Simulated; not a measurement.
# Timings for C5H7BN2: r²SCAN, CCSD(T) and more

C5H7BN2 (SMILES Bc1cncc(N)c1) has 15 atoms, and is taken here as neutral and with spin multiplicity 1. A run at the CCSD(T)/def2-SVP level (147 basis functions) needed 1.7 min, on 2 threads of an Intel Xeon at 2.5 GHz (Skylake/Cascade Lake).

Neighbour distances include: C–N 1.33 to 1.38 Å, C–C 1.40 to 1.42 Å, B–C 1.54 Å, N–H 1.01 Å. Single points, computed with an electronic-structure code. Each one ran with 2 threads of an Intel Xeon at 2.5 GHz (Skylake/Cascade Lake).
- MP2 (def2-TZVPP, 346 functions; 8 frozen orbitals): 51 s; energy −328.38840 hartree, correlation energy −1.28903 hartree
- CCSD(T) (def2-SVP, 147 functions; 8 frozen orbitals): 1.7 min; energy −327.88655 hartree, correlation energy −1.15023 hartree

No ratio is drawn from the two times, since the runs differ in settings.

Another geometry was used too. Neighbour distances include: C–N 1.32 to 1.38 Å, C–C 1.39 to 1.40 Å, B–C 1.54 Å, N–H 1.01 Å. Single point, run with an electronic-structure code. Settings: def2-SVP (147 functions); no search from other starts. r²SCAN-D4 took 7.8 s on 2 threads of an Intel Xeon at 2.5 GHz (Skylake/Cascade Lake). Result: energy −328.64217 hartree, HOMO–LUMO gap 2.82 eV.

The CCSD(T)/def2-SVP run was launched with `dft run input.yaml --threads 2 --pin off --max-ram 5220MiB --events-out events.jsonl --progress --plain --runs-dir runs`.

Each time is the wall time of a single run on a host shared with other jobs, which makes it rough. The times of the program are those of a development build of December 2026. Unless noted, its times include a search for a lower state from other starts. The results hold for the settings shown, and need not be converged.
